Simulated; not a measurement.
# C4H7BN2 at 2 levels of theory: results, times and hardware

C4H7BN2 (SMILES NC1=C(N)C=CB1) has 14 atoms, and is taken here as neutral and with spin multiplicity 1. A run at the r²SCAN-D4/def2-SVP level (133 basis functions) finished in 1.4 s, on 2 threads of an Intel Xeon 6975P-C (Granite Rapids). Every run below took under ten seconds.

Neighbour distances include: C–N 1.38 to 1.42 Å, C–C 1.33 to 1.49 Å, B–C 1.54 to 1.59 Å, N–H 1.01 Å. Single points, run with an electronic-structure code. Each run used 2 threads of an Intel Xeon 6975P-C (Granite Rapids).

| Method | Basis | Energy (hartree) | HOMO–LUMO gap (eV) | Wall time | Notes |
| --- | --- | --- | --- | --- | --- |
| r²SCAN-D4 | def2-SVP (133 functions) | −290.54938 | 0.88 | 1.4 s | no search from other starts |
| HF | STO-3G (42 functions) | −285.45555 | – | 0.18 s |  |

No cost ratio is given, since the runs differ in settings.

The r²SCAN-D4/def2-SVP run was launched with `dft run input.yaml --threads 2 --pin off --max-ram 5220MiB --events-out events.jsonl --progress --plain --runs-dir runs`.

Times are wall-clock times, each measured once on a shared host, where other jobs can slow it. The program was a development build of December 2026, and later builds may differ in speed. Unless noted, its times include a search for a lower state from other starts. Results belong to these settings; their convergence is not shown here.
